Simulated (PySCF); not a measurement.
# Timings for C12H14NS: PBE, B3LYP and more

C12H14NS (SMILES Cc1ccc(C[n+]2cscc2C)cc1) has 28 atoms, and is taken here with a charge of +1 and with spin multiplicity 1. An NMR calculation at the B3LYP/pcSseg-1 level (315 basis functions) needed 3.5 min in PySCF, on 1 thread of an AMD EPYC 9R14 (Zen 4). Every run below took under ten minutes.

Neighbour distances: C–S 1.68 to 1.72 Å, C–N 1.32 to 1.45 Å, C–C 1.36 to 1.51 Å, C–H 1.07 to 1.09 Å. NMR calculations, run with PySCF 2.14.0 (with in-house routines). Settings: pcSseg-1 (315 functions); density fitting. Each run used 1 thread of an AMD EPYC 9R14 (Zen 4).

| Method | Mean C shielding (ppm) | Mean H shielding (ppm) | HOMO–LUMO gap (eV) | Wall time | Notes |
| --- | --- | --- | --- | --- | --- |
| PBE | 69.7 | 26.40 | 2.39 | 5.9 min |  |
| B3LYP | 66.3 | 26.58 | 3.76 | 3.5 min |  |
| PBE0 | 72.2 | 26.40 | 4.17 | 5.4 min | also fields on a grid |

No ratio to PBE is drawn for B3LYP or PBE0, because of different settings or possibly different loads on the hosts. A busy host probably lengthened the runs of PBE, B3LYP and PBE0.

Times are wall-clock times, each measured once on a host shared with other jobs, which makes it rough. The results hold for the settings shown, and need not be converged.
